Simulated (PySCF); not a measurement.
# How long does PBE0 take for C6H8?

C6H8 (SMILES C=C=C(C)C=C) has 14 atoms, and is taken here as neutral and with spin multiplicity 1. An NMR calculation at the PBE0/pcSseg-1 level (142 basis functions) finished in 17 s in PySCF, on 1 thread of an Arm Neoverse V1.

Neighbour distances: C–C 1.29 to 1.51 Å, C–H 1.08 to 1.09 Å. NMR calculations, run with PySCF 2.14.0 (with in-house routines). Settings: density fitting. Each run used 1 thread of an Arm Neoverse V1.
- OPBE (6-31++G**, 156 functions): 24 s; mean C shielding 95.5 ppm, mean H shielding 27.66 ppm, HOMO–LUMO gap 4.07 eV
- PBE0 (pcSseg-1, 142 functions; also field gradients and fields on a grid): 17 s; mean C shielding 72.1 ppm, mean H shielding 27.58 ppm, HOMO–LUMO gap 6.01 eV

No ratio is drawn from the two times, since the runs differ in settings.

Each time is the wall time of a single run on a host shared with other jobs, which makes it rough. The results hold for the settings shown, and need not be converged.
